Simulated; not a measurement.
# Timings for InSi2H3Cl: PBE0, CCSD(T) and more

InSi2H3Cl has 7 atoms, and is taken here with a charge of +1 and with spin multiplicity 1. A run at the CCSD(T)/def2-SVP level (95 basis functions) finished in 9.0 s, on 1 thread of an Intel Xeon Platinum 8488C (Sapphire Rapids). Every run below took under a minute.

Neighbour distances: In–Si 3.14 Å, Si–Cl 2.13 Å, Si–Si 2.41 Å, Si–H 1.48 to 1.49 Å. Single points, run with an electronic-structure code. Settings: core potential. Hardware for each run: 1 thread of an Intel Xeon Platinum 8488C (Sapphire Rapids).
- PBE0 (def2-TZVPD, 215 functions; also forces): 12 s; energy −1230.55006 hartree, HOMO–LUMO gap 3.26 eV
- MP2 (def2-TZVPP, 218 functions; 19 frozen orbitals): 12 s; energy −1228.83821 hartree, correlation energy −0.66683 hartree
- CCSD(T) (def2-SVP, 95 functions; 19 frozen orbitals): 9.0 s; energy −1228.24348 hartree, correlation energy −0.43741 hartree

No ratio to PBE0/def2-TZVPD is drawn for MP2/def2-TZVPP or CCSD(T)/def2-SVP, since the runs differ in settings.

The CCSD(T)/def2-SVP run was launched with `dft run input.yaml --threads 1 --pin off --max-ram 2610MiB --events-out events.jsonl --progress --plain --runs-dir runs`.

Times are wall-clock times, each measured once on a host shared with other jobs, which makes it rough. The times of the program are those of a development build of December 2026. Unless noted, its times include a search for a lower state from other starts. The results hold for the settings shown, and need not be converged.
